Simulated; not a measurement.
# The cost of calculations on AlSnSiH4

AlSnSiH4 has 7 atoms, and is taken here as neutral and with spin multiplicity 2. A run at the CCSD(T)/def2-SVP level (82 basis functions) took 22 s, on 1 thread of an Intel Xeon Platinum 8488C (Sapphire Rapids).

Neighbour distances include: Sn–Si 2.73 Å, Al–Sn 3.05 Å, Al–Si 2.39 Å, Sn–H 2.07 Å. Single points, computed with an electronic-structure code. Settings: unrestricted; core potential. Each run used 1 thread of an Intel Xeon Platinum 8488C (Sapphire Rapids).

| Method | Basis | Energy (hartree) | Correlation energy (hartree) | Wall time | Notes |
| --- | --- | --- | --- | --- | --- |
| MP2 | def2-TZVPP (190 functions) | −747.01857 | −0.50546 | 21 s | 14 frozen orbitals |
| CCSD(T) | def2-SVP (82 functions) | −746.62944 | −0.30958 | 22 s | 14 frozen orbitals |

No ratio is drawn from the two times, since the runs differ in settings.

The CCSD(T)/def2-SVP run was launched with `dft run input.yaml --threads 1 --pin off --max-ram 2610MiB --events-out events.jsonl --progress --plain --runs-dir runs`.

Times are wall-clock times, each measured once on a shared host, where other jobs can slow it. The program was a development build of December 2026, and later builds may differ in speed. Unless noted, its times include a search for a lower state from other starts. Results belong to these settings; their convergence is not shown here.
